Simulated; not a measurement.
The cost of calculations on C2H3FSSe

C2H3FSSe (SMILES FC(=[Se])CS) has 8 atoms, and is taken here as neutral and with spin multiplicity 1. A run at the CCSD(T)/def2-TZVPP level (225 basis functions) took 2.3 min, on 4 threads of an AMD EPYC 7R43 (Zen 3). Every run below took under five minutes.

Neighbour distances include: C–Se 1.75 Å, C–S 1.82 Å, C–F 1.32 Å, C–C 1.48 Å. Single points, run with an electronic-structure code. Hardware for each run: 4 threads of an AMD EPYC 7R43 (Zen 3).

Method      Basis                       Energy (hartree)  Correlation energy (hartree)  HOMO–LUMO gap (eV)  Dipole (D)  Wall time  Notes
LDA         def2-TZVPP (225 functions)  −2971.53059       –                             2.25                –           1.5 s
BLYP-D4     def2-TZVPP (225 functions)  −2977.67912       –                             2.26                –           1.9 s
B97M-V      def2-TZVPP (225 functions)  −2977.09047       –                             2.80                –           7.0 s
r²SCAN-D4   def2-TZVPP (225 functions)  −2977.54315       –                             2.61                1.75        3.8 s      also forces
HSE06-D4    def2-TZVPP (225 functions)  −2977.04689       –                             3.51                –           3.4 s
PBE0-D4     def2-TZVPP (225 functions)  −2977.05965       –                             4.29                –           3.8 s
r²SCANh-D4  def2-TZVPP (225 functions)  −2977.52705       –                             3.36                –           5.5 s
PBE-QIDH    def2-TZVPP (225 functions)  −2976.62356       –                             –                   –           6.5 s      17 frozen orbitals
MP2         def2-QZVPP (420 functions)  −2975.79471       −1.38457                      –                   –           24 s       17 frozen orbitals
RPA@PBE     def2-TZVPP (225 functions)  −2975.86799       −1.59416                      –                   –           5.5 s      17 frozen orbitals
CCSD(T)     def2-TZVPP (225 functions)  −2975.43769       −1.09385                      –                   –           2.3 min    17 frozen orbitals

With matching settings and hardware, PBE-QIDH/def2-TZVPP took about 4.3 times as long as LDA/def2-TZVPP, RPA@PBE/def2-TZVPP about 3.6 times and CCSD(T)/def2-TZVPP about 92 times. No ratio to LDA/def2-TZVPP is drawn for r²SCAN-D4/def2-TZVPP or MP2/def2-QZVPP, since the runs differ in settings.

The CCSD(T)/def2-TZVPP run was launched with:
    dft run in.yaml --threads 4 --pin off --events-out ev --progress --plain --max-ram 10444MiB

Each time is the wall time of a single run on a host shared with other jobs, which makes it rough. The times of the program are those of a development build of December 2026. Unless noted, its times include a search for a lower state from other starts. The results hold for the settings shown, and need not be converged.
